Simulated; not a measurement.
# What PBE and r²SCAN cost for EuCuSF

The system is a crystal of composition EuCuSF. A relaxation of cell and atoms at the r²SCAN level (8 atoms, 6×6×4 k mesh) took 4.8 min, on 8 threads of an Arm Neoverse V1. Every run below took under five minutes.

Starting cell: 8 atoms, space group P4/nmm, edges of 3.962, 3.962 and 8.671 Å, angles of 90°, 17.01 Å³ per atom. Relaxations of cell and atoms, computed with an electronic-structure code. Further output: populations. Settings: a 6×6×4 k mesh; spin-polarised.
- PBE (plane waves to 420 eV with PAW): 2.5 min on 8 threads of an Arm Neoverse V1; relaxed volume 16.67 Å³/atom, no gap, net moment 13.99 μB
- PBEsol+U (plane waves to 420 eV with PAW; U = 4 eV on Eu, 4 eV on Cu): 1.7 min on 8 threads of an Intel Xeon at 2.6 GHz (Ice Lake); relaxed volume 16.11 Å³/atom, gap 1.29 eV, net moment 14.00 μB
- r²SCAN (plane waves to 500 eV with PAW): 4.8 min on 8 threads of an Arm Neoverse V1; relaxed volume 16.35 Å³/atom, gap 0.37 eV, net moment 14.00 μB

No ratio to PBE is drawn for r²SCAN, since the runs differ in settings.

The r²SCAN run was launched with `dft run input.yaml --threads 8 --pin off --max-ram 14336MiB --backend cpu --events-out ev --progress --plain --runs-dir out`.

Each time is the wall time of a single run on a shared host, where other jobs can slow it. The times of the program are those of a development build of December 2026. With spin, its times can include a search for a lower state. Gaps are read on the k mesh, which can miss the band edges. Some runs may not have reached the lowest state. The results hold for the settings shown, and need not be converged.
